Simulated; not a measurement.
# C4H2F3N: results and run times by method

C4H2F3N (SMILES N#CCC(F)=C(F)F) has 10 atoms, and is taken here as neutral and with spin multiplicity 1. A run at the r²SCAN-D4/def2-SVP level (122 basis functions) finished in 1.8 s, on 2 threads of an Intel Xeon at 2.7 GHz.

Neighbour distances: C–F 1.32 to 1.34 Å, C–N 1.14 Å, C–C 1.33 to 1.50 Å, C–H 1.09 Å. Single points, computed with an electronic-structure code. Each one ran with 2 threads of an Intel Xeon at 2.7 GHz.
- r²SCAN-D4 (def2-SVP, 122 functions; no search from other starts): 1.8 s; energy −507.20715 hartree
- HF (STO-3G, 42 functions): 0.33 s; energy −498.57191 hartree

No cost ratio is given, since the runs differ in settings.

The r²SCAN-D4/def2-SVP run was launched with `dft run input.yaml --threads 2 --pin off --max-ram 4350MiB --events-out events.jsonl --progress --plain --runs-dir runs`.

Each time is the wall time of a single run on a host shared with other jobs, which makes it rough. The program was a development build of December 2026, and later builds may differ in speed. Unless noted, its times include a search for a lower state from other starts. Results belong to these settings; their convergence is not shown here.
